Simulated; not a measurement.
# SnNH2ClF2 at 2 levels of theory: results, times and hardware

SnNH2ClF2 (SMILES [NH2][Sn]([F])([F])[Cl]) has 7 atoms, and is taken here as neutral and with spin multiplicity 3, which need not be its ground state. A run at the B2PLYP/def2-SVPD level (141 basis functions) needed 15 s, on 4 threads of an Arm Neoverse V2. Every run below took under a minute.

Neighbour distances: Sn–Cl 2.28 Å, Sn–F 1.89 to 1.90 Å, Sn–N 1.99 Å, N–H 1.01 Å. Single point, run with an electronic-structure code. Settings: def2-TZVPP (213 functions); unrestricted; core potential. SVWN5 took 14 s on 4 threads of an Arm Neoverse V2. Result: energy −926.71324 hartree.

Another geometry was used too. Neighbour distances: Sn–Cl 2.24 Å, Sn–F 1.93 to 1.95 Å, Sn–N 2.02 Å, N–H 0.98 to 0.99 Å. The geometry need not be a minimum. Single point with forces, computed with an electronic-structure code. Settings: def2-SVPD (141 functions); unrestricted; core potential. B2PLYP (12 frozen orbitals) took 15 s on 4 threads of an Arm Neoverse V2. Result: energy −929.14554 hartree.

The B2PLYP/def2-SVPD run was launched with `dft run in.yaml --threads 4 --pin off --events-out ev --progress --plain --max-ram 10444MiB`.

Times are wall-clock times, each measured once on a host shared with other jobs, which makes it rough. The times of the program are those of a development build of December 2026. Unless noted, its times include a search for a lower state from other starts. Results belong to these settings; their convergence is not shown here.
